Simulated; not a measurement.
C4H14HfO5: results and run times by method

C4H14HfO5 has 24 atoms, and is taken here as neutral and with spin multiplicity 1. A run at the CCSD(T)/def2-TZVP level (394 basis functions) needed 28 s, on one NVIDIA H100 GPU and 4 threads of an AMD EPYC 7R13 (Zen 3). Every run below took under a minute.

Neighbour distances: Hf–O 1.93 to 2.38 Å, C–O 1.38 to 1.39 Å, O–H 0.97 Å, C–H 1.11 Å. Single points, run with an electronic-structure code. Settings: core potential. Hardware for each run: one NVIDIA H100 GPU and 4 threads of an AMD EPYC 7R13 (Zen 3).

Method     Basis                      Energy (hartree)  Dipole (D)  Wall time  Notes
LDA        def2-TZVPP                 −581.15005        0.87        2.6 s      also forces
PBE-D4     def2-TZVPP                 −584.87605        0.87        2.5 s      also forces
B97M-V     def2-TZVPP                 −585.35973        0.94        5.7 s      also forces
r²SCAN-D4  def2-TZVPP                 −585.21058        0.91        3.6 s      also forces
B3LYP-D4   def2-TZVPP                 −585.52754        0.91        4.0 s      also forces
PBE0-D4    def2-TZVPP                 −584.86214        0.92        3.8 s      also forces
ωB97M-V    def2-TZVPP                 −585.17802        0.93        6.5 s      also forces
PBE-QIDH   def2-TZVPP                 −584.70300        –           4.5 s
MP2        def2-TZVPP                 −584.13532        –           2.2 s
CCSD(T)    def2-TZVP (394 functions)  −584.18778        –           28 s

No ratio to PBE-D4/def2-TZVPP is drawn for the higher levels, because of different settings or a GPU on a shared host.

Each time is the wall time of a single run on a host shared with other jobs, which makes it rough. Other jobs may have used the GPU too. The times of the program are those of a development build of December 2026. Unless noted, its times include a search for a lower state from other starts. Results belong to these settings; their convergence is not shown here.
